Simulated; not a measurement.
# How long does r²SCAN take for GeSiNH2F3?

GeSiNH2F3 has 8 atoms, and is taken here as neutral and with spin multiplicity 1. A run at the r²SCAN-D4/def2-SVP level (116 basis functions) finished in 1.2 s, on 2 threads of an Intel Xeon 6975P-C (Granite Rapids). Every run below took under ten seconds.

Neighbour distances include: Ge–F 1.85 to 1.87 Å, Si–F 1.61 Å, Si–N 1.63 Å, Si–H 1.43 Å. No bond of normal length joins SiNH2F and GeF2, which come within 2.39 Å. Single points, computed with an electronic-structure code. Each one ran with 2 threads of an Intel Xeon 6975P-C (Granite Rapids).

| Method | Basis | Energy (hartree) | HOMO–LUMO gap (eV) | Wall time | Notes |
| --- | --- | --- | --- | --- | --- |
| r²SCAN-D4 | def2-SVP (116 functions) | −2721.28117 | 3.96 | 1.2 s | no search from other starts |
| HF | STO-3G (49 functions) | −2686.29651 | – | 0.24 s |  |

No cost ratio is given, since the runs differ in settings.

The r²SCAN-D4/def2-SVP run was launched with `dft run input.yaml --threads 2 --pin off --max-ram 4350MiB --events-out events.jsonl --progress --plain --runs-dir runs`.

Each time is the wall time of a single run on a host shared with other jobs, which makes it rough. The program was a development build of December 2026, and later builds may differ in speed. Unless noted, its times include a search for a lower state from other starts. Results belong to these settings; their convergence is not shown here.
